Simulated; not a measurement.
C2H4BClO2: results and run times by method

C2H4BClO2 has 10 atoms, and is taken here with a charge of +1 and with spin multiplicity 2. A run at the CCSD(T)/cc-pVDZ level (108 basis functions) finished in 3.4 min, on 1 thread of an Intel Xeon 6975P-C (Granite Rapids). Every run below took under five minutes.

Neighbour distances include: B–Cl 1.74 Å, C–O 1.19 to 1.38 Å, B–O 1.36 Å, C–C 1.49 Å. Single points, run with an electronic-structure code. Settings: cc-pVDZ (108 functions); unrestricted. Each run used 1 thread of an Intel Xeon 6975P-C (Granite Rapids).

Method   Energy (hartree)  Correlation energy (hartree)  Wall time  Notes
PBE      −713.37545        –                             17 s
revPBE   −713.70537        –                             17 s
r²SCAN   −713.69390        –                             35 s
HF       −711.74832        –                             15 s
B3LYP    −713.86532        –                             16 s
PBE0     −713.40922        –                             18 s
MP2      −712.53731        −0.78899                      16 s       10 frozen orbitals
CCSD(T)  −712.62329        −0.87497                      3.4 min    10 frozen orbitals

No ratio to PBE is drawn for the higher levels, because of different settings or searches for a lower state. MP2 gives 90 % of the correlation energy of CCSD(T).

The CCSD(T) run was launched with:
    dft run molecule.yaml --threads 1 --pin off --max-ram 2610MiB --events-out events.jsonl --progress --plain --runs-dir runs

Times are wall-clock times, each measured once on a host shared with other jobs, which makes it rough. The times of the program are those of a development build of December 2026. Unless noted, its times include a search for a lower state from other starts. Results belong to these settings; their convergence is not shown here.
